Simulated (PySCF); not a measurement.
What LDA and CAM-B3LYP cost for C5H8BNO3Si

C5H8BNO3Si has 19 atoms, and is taken here as neutral and with spin multiplicity 1. A run at the CAM-B3LYP/pcseg-1 level (198 basis functions) needed 22 s in PySCF, on 1 thread of an Arm Neoverse V1. Every run below took under a minute.

Neighbour distances include: Si–O 2.20 Å, Si–C 1.93 Å, N–O 1.27 Å, C–N 1.35 to 1.36 Å. Single point, computed with PySCF 2.14.0 (with in-house routines). Settings: pcseg-1 (198 functions); density fitting. CAM-B3LYP took 22 s on 1 thread of an Arm Neoverse V1. Result: energy −789.84699 hartree, HOMO–LUMO gap 7.18 eV, dipole 1.36 D.

The geometry is the same as above. NMR calculation, run with PySCF 2.14.0 (with in-house routines). Settings: cc-pVDZ (198 functions); density fitting. LDA took 51 s on 1 thread of an Arm Neoverse V1. Result: mean C shielding 57.9 ppm, mean H shielding 24.95 ppm, HOMO–LUMO gap 3.09 eV.

Each time is the wall time of a single run on a host shared with other jobs, which makes it rough. Results belong to these settings; their convergence is not shown here.
